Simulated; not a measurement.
What LDA and CCSD(T) cost for CH4GaPZn

CH4GaPZn has 8 atoms, and is taken here as neutral and with spin multiplicity 1. A run at the CCSD(T)/def2-TZVPP level (241 basis functions) finished in 2.2 min, on 4 threads of an Intel Xeon Platinum 8375C (Ice Lake). Every run below took under five minutes.

Neighbour distances include: Zn–Ga 2.60 Å, Ga–P 2.38 Å, Zn–P 2.33 Å, Ga–C 2.02 Å. Single points, computed with an electronic-structure code. Hardware for each run: 4 threads of an Intel Xeon Platinum 8375C (Ice Lake).

Method      Basis                       Energy (hartree)  Correlation energy (hartree)  HOMO–LUMO gap (eV)  Dipole (D)  Wall time  Notes
LDA         def2-TZVPP (241 functions)  −4078.56080       –                             2.54                –           2.2 s
revPBE-D4   def2-TZVPP (241 functions)  −4085.80288       –                             2.60                –           3.5 s
B97M-V      def2-TZVPP (241 functions)  −4085.30703       –                             2.76                –           11 s
r²SCAN-D4   def2-TZVPP (241 functions)  −4086.04351       –                             2.92                1.94        6.5 s      also forces
HSE06-D4    def2-TZVPP (241 functions)  −4085.43003       –                             3.52                –           4.5 s
PBE0-D4     def2-TZVPP (241 functions)  −4085.44174       –                             4.26                –           5.5 s
r²SCANh-D4  def2-TZVPP (241 functions)  −4086.01231       –                             3.55                –           7.0 s
PBE-QIDH    def2-TZVPP (241 functions)  −4084.75575       –                             –                   –           7.0 s      24 frozen orbitals
MP2         def2-QZVPP (436 functions)  −4083.43235       −1.37260                      –                   –           33 s       24 frozen orbitals
RPA@PBE     def2-TZVPP (241 functions)  −4083.42710       −1.55382                      –                   –           7.0 s      24 frozen orbitals
CCSD(T)     def2-TZVPP (241 functions)  −4083.05292       −1.08570                      –                   –           2.2 min    24 frozen orbitals

At the same numerical settings on the same kind of machine, PBE-QIDH/def2-TZVPP took about 3.2 times as long as LDA/def2-TZVPP, RPA@PBE/def2-TZVPP about 3.2 times and CCSD(T)/def2-TZVPP about 60 times. No ratio to LDA/def2-TZVPP is drawn for r²SCAN-D4/def2-TZVPP or MP2/def2-QZVPP, since the runs differ in settings.

The CCSD(T)/def2-TZVPP run was launched with:
    dft run in.yaml --threads 4 --pin off --events-out ev --progress --plain --max-ram 10444MiB

Each time is the wall time of a single run on a host shared with other jobs, which makes it rough. The program was a development build of December 2026, and later builds may differ in speed. Unless noted, its times include a search for a lower state from other starts. Results belong to these settings; their convergence is not shown here.
